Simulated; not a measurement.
What PBE and HSE06 cost for Li3H3

Li3H3 has 6 atoms, and is taken here with a charge of −1 and with spin multiplicity 2. A run at the HSE06-D4/def2-TZVPD level (78 basis functions) finished in 0.95 s, on 4 threads of an Arm Neoverse V1, building on an earlier run.

Neighbour distances: Li–Li 2.48 Å, Li–H 1.75 to 1.80 Å. Single points, computed with an electronic-structure code. Settings: def2-TZVPD (78 functions); unrestricted; no search from other starts; started from an earlier run. Each run used 4 threads of an Arm Neoverse V1.

Method     Energy (hartree)  Wall time  Notes
PBE-D4     −24.29146         0.95 s     also forces
r²SCAN-D4  −24.34415         1.6 s
HSE06-D4   −24.30138         0.95 s
LC-ωPBE    −24.32761         1.6 s
PBE0-D4    −24.30518         0.95 s

No ratio to PBE-D4 is drawn for the higher levels, since the runs differ in settings. The highest filled level lies above zero in at least one run, where the extra charge is then held only by the finite basis.

The HSE06-D4 run was launched with:
    dft run in.yaml --threads 4 --pin off --events-out ev --progress --plain --max-ram 3916MiB

Each time is the wall time of a single run on a shared host, where other jobs can slow it. The program was a development build of December 2026, and later builds may differ in speed. Results belong to these settings; their convergence is not shown here.
